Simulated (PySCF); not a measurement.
# How long does PBE0 take for C3H15FGeO2Si3?

C3H15FGeO2Si3 (SMILES C[SiH]([SiH](F)[GeH2][OH])[Si](C)(C)O) has 25 atoms, and is taken here as neutral and with spin multiplicity 1. An NMR calculation at the PBE0/6-31G* level (200 basis functions) needed 79 s in PySCF, on 1 thread of an Intel Xeon Platinum 8581C (Emerald Rapids). Every run below took under five minutes.

Neighbour distances include: Ge–Si 2.34 Å, Ge–O 1.78 Å, Si–Si 2.33 to 2.34 Å, Si–F 1.63 Å. NMR calculation with field gradients and fields on a grid, run with PySCF 2.14.0 (with in-house routines). Settings: 6-31G* (200 functions); density fitting. PBE0 took 79 s on 1 thread of an Intel Xeon Platinum 8581C (Emerald Rapids). Result: mean C shielding 195.7 ppm, mean H shielding 30.67 ppm, HOMO–LUMO gap 6.29 eV.

Another geometry was used too. Neighbour distances include: Ge–Si 2.38 Å, Ge–O 1.84 Å, Si–Si 2.36 to 2.38 Å, Si–F 1.61 Å. Single point, run with PySCF 2.14.0 (with in-house routines). Settings: 6-31G* (200 functions); density fitting. OLYP took 55 s on 1 thread of an Intel Xeon Platinum 8581C (Emerald Rapids). Result: energy −3319.32462 hartree, HOMO–LUMO gap 4.18 eV, dipole 1.58 D.

Times are wall-clock times, each measured once on a host shared with other jobs, which makes it rough. Results belong to these settings; their convergence is not shown here.
